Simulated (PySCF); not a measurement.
# C6H10O2 at 2 levels of theory: results, times and hardware

C6H10O2 (SMILES COC1CC2OC2C1) has 18 atoms, and is taken here as neutral and with spin multiplicity 1. An NMR calculation at the PBE0/pcSseg-1 level (186 basis functions) took 86 s in PySCF, on 1 thread of an AMD EPYC.

Neighbour distances: C–O 1.40 to 1.41 Å, C–C 1.46 to 1.55 Å, C–H 1.08 to 1.10 Å. NMR calculations, computed with PySCF 2.14.0 (with in-house routines). Settings: density fitting. Hardware for each run: 1 thread of an AMD EPYC.

| Method | Basis | Mean C shielding (ppm) | Mean H shielding (ppm) | HOMO–LUMO gap (eV) | Wall time | Notes |
| --- | --- | --- | --- | --- | --- | --- |
| LC-ωPBE | 6-31G* (132 functions) | 151.1 | 29.70 | 14.94 | 85 s |  |
| PBE0 | pcSseg-1 (186 functions) | 133.2 | 28.94 | 8.87 | 86 s | also field gradients and fields on a grid |

No ratio is drawn from the two times, since the runs differ in settings.

Each time is the wall time of a single run on a shared host, where other jobs can slow it. Results belong to these settings; their convergence is not shown here.
